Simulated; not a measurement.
# Timings for Hg2O: PBE, PBE0 and more

Hg2O has 3 atoms, and is taken here with a charge of −1 and with spin multiplicity 2. A run at the PBE0-D4/def2-TZVPD level (132 basis functions) needed 2.2 s, on 4 threads of an Arm Neoverse V2. Every run below took under ten seconds.

Neighbour distances: Hg–O 2.05 Å. Single points, run with an electronic-structure code. Settings: def2-TZVPD (132 functions); unrestricted; core potential. Hardware for each run: 4 threads of an Arm Neoverse V2.

| Method | Energy (hartree) | Wall time | Notes |
| --- | --- | --- | --- |
| PBE-D4 | −382.26031 | 1.6 s | no search from other starts; started from an earlier run |
| r²SCAN-D4 | −382.35536 | 3.6 s | no search from other starts; started from an earlier run |
| PBE0-D4 | −382.16047 | 2.2 s |  |

No ratio to PBE-D4 is drawn for r²SCAN-D4 or PBE0-D4, because of different settings or a start from an earlier run. The highest filled level lies above zero in at least one run, where the extra charge is then held only by the finite basis.

The PBE0-D4 run was launched with `dft run in.yaml --threads 4 --pin off --events-out ev --progress --plain --max-ram 3916MiB`.

Times are wall-clock times, each measured once on a shared host, where other jobs can slow it. The program was a development build of December 2026, and later builds may differ in speed. Unless noted, its times include a search for a lower state from other starts. Results belong to these settings; their convergence is not shown here.
